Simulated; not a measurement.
# The cost of calculations on CH2ClFSi

CH2ClFSi has 6 atoms, and is taken here as neutral and with spin multiplicity 1. A run at the CCSD(T)/def2-TZVPP level (174 basis functions) needed 36 s, on 2 threads of an Arm Neoverse V2.

Neighbour distances: Si–F 1.63 Å, C–Cl 1.59 Å, Cl–H 1.45 Å, Si–H 1.54 Å. No bond of normal length joins SiHF and CHCl, which come within 2.53 Å. Single points, computed with an electronic-structure code. Settings: def2-TZVPP (174 functions). Each run used 2 threads of an Arm Neoverse V2.
- PBE-D4: 1.9 s; energy −888.18626 hartree
- r²SCAN-D4: 3.0 s; energy −888.52969 hartree
- B3LYP-D4: 2.1 s; energy −888.70172 hartree
- PBE0-D4: 2.0 s; energy −888.23337 hartree, HOMO–LUMO gap 3.26 eV
- ωB97M-V: 6.5 s; energy −888.56885 hartree
- CCSD(T) (12 frozen orbitals): 36 s; energy −887.48234 hartree, correlation energy −0.78849 hartree

On like hardware and at like settings, r²SCAN-D4 took about 1.6 times as long as PBE-D4, ωB97M-V about 3.4 times and CCSD(T) about 19 times.

The CCSD(T) run was launched with `dft run in.yaml --threads 2 --pin off --events-out ev --progress --plain --max-ram 4352MiB`.

Each time is the wall time of a single run on a shared host, where other jobs can slow it. The program was a development build of December 2026, and later builds may differ in speed. Unless noted, its times include a search for a lower state from other starts. The results hold for the settings shown, and need not be converged.
